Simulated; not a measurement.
# CClF3Si at 4 levels of theory: results, times and hardware

CClF3Si (SMILES F[Si-](F)(F)=[C+]Cl) has 6 atoms, and is taken here as neutral and with spin multiplicity 1. A run at the MP2/def2-TZVPP level (208 basis functions) needed 12 s, on 1 thread of an Intel Xeon Platinum 8259CL (Cascade Lake). Every run below took under a minute.

Neighbour distances: C–Cl 1.68 Å, Si–F 1.60 to 1.61 Å, Si–C 1.89 Å. Single points, run with an electronic-structure code. Each run used 1 thread of an Intel Xeon Platinum 8259CL (Cascade Lake).
- PBE0 (def2-TZVPD, 246 functions; also forces): 17 s; energy −1086.97521 hartree, HOMO–LUMO gap 2.85 eV, dipole 1.82 D
- MP2 (def2-TZVPP, 208 functions; 14 frozen orbitals): 12 s; energy −1086.05394 hartree, correlation energy −1.17230 hartree
- CCSD(T) (def2-SVP, 92 functions; 14 frozen orbitals): 17 s; energy −1085.09456 hartree, correlation energy −0.93060 hartree

No ratio to PBE0/def2-TZVPD is drawn for MP2/def2-TZVPP or CCSD(T)/def2-SVP, since the runs differ in settings.

Another geometry was used too. Neighbour distances: C–Cl 1.63 Å, Si–F 1.59 Å, Si–C 1.87 Å. Single point, run with an electronic-structure code. Settings: def2-SVP (92 functions); no search from other starts. r²SCAN-D4 took 2.2 s on 1 thread of an Intel Xeon Platinum 8259CL (Cascade Lake). Result: energy −1086.66937 hartree, HOMO–LUMO gap 0.60 eV.

The MP2/def2-TZVPP run was launched with `dft run input.yaml --threads 1 --pin off --max-ram 2610MiB --events-out events.jsonl --progress --plain --runs-dir runs`.

Each time is the wall time of a single run on a shared host, where other jobs can slow it. The program was a development build of December 2026, and later builds may differ in speed. Unless noted, its times include a search for a lower state from other starts. Results belong to these settings; their convergence is not shown here.
